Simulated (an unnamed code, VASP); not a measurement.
What PBE and HSE06 cost for C6H6

The system is C6H6 in a periodic box. A run at the HSE06-D3(BJ) level (12 atoms, 1×1×1 k mesh) needed 4.6 s in the unnamed code, on one NVIDIA H100 GPU and 2 threads of an AMD EPYC 7R13 (Zen 3).

Cell: 12 atoms, edges of 15.147, 15.647 and 16.147 Å, angles of 90°. Single points, run with the unnamed code. Settings: a 1×1×1 k mesh; no spin polarisation. Each run used one NVIDIA H100 GPU and 2 threads of an AMD EPYC 7R13 (Zen 3).

Method        Basis        Gap (eV)  Largest force (eV/Å)  Wall time  Notes
LDA           PAW, 420 eV  5.08      0.631                 2.0 s      also forces
PBE           PAW, 420 eV  5.11      0.008                 2.1 s      also forces
r²SCAN        PAW, 500 eV  5.47      0.253                 4.4 s      also forces
HSE06-D3(BJ)  PAW, 420 eV  6.22      –                     4.6 s

No ratio to PBE is drawn for r²SCAN or HSE06-D3(BJ), since the runs differ in settings. From PBE to HSE06-D3(BJ) the gap goes from 5.11 to 6.22 eV.

The cell is the same as above. Single points with forces and stress, computed with VASP 6.6.1. Settings: a 1×1×1 k mesh; no spin polarisation. Hardware for each run: 1 MPI rank on an AMD EPYC (Zen 5).

Method        Basis               Gap (eV)  Largest force (eV/Å)  Notes
PBE           PAW (C, H), 520 eV  5.10      0.042
r²SCAN        PAW (C, H), 580 eV  5.47      0.201
HSE06-D3(BJ)  PAW (C, H), 520 eV  6.22      0.243                 PRECFOCK = Fast

The gap is 1.12 eV wider with HSE06-D3(BJ) than with PBE.

Each step of the HSE06-D3(BJ) (VASP) run was launched with:
    mpirun -np 1 vasp_gam > vasp.out

Times are wall-clock times, each measured once on a host shared with other jobs, which makes it rough. Other jobs may have used the GPU too. The times of the unnamed code are those of a development build of December 2026. Gaps lie between the cell's highest filled and lowest empty level on the k mesh. Results belong to these settings; their convergence is not shown here.
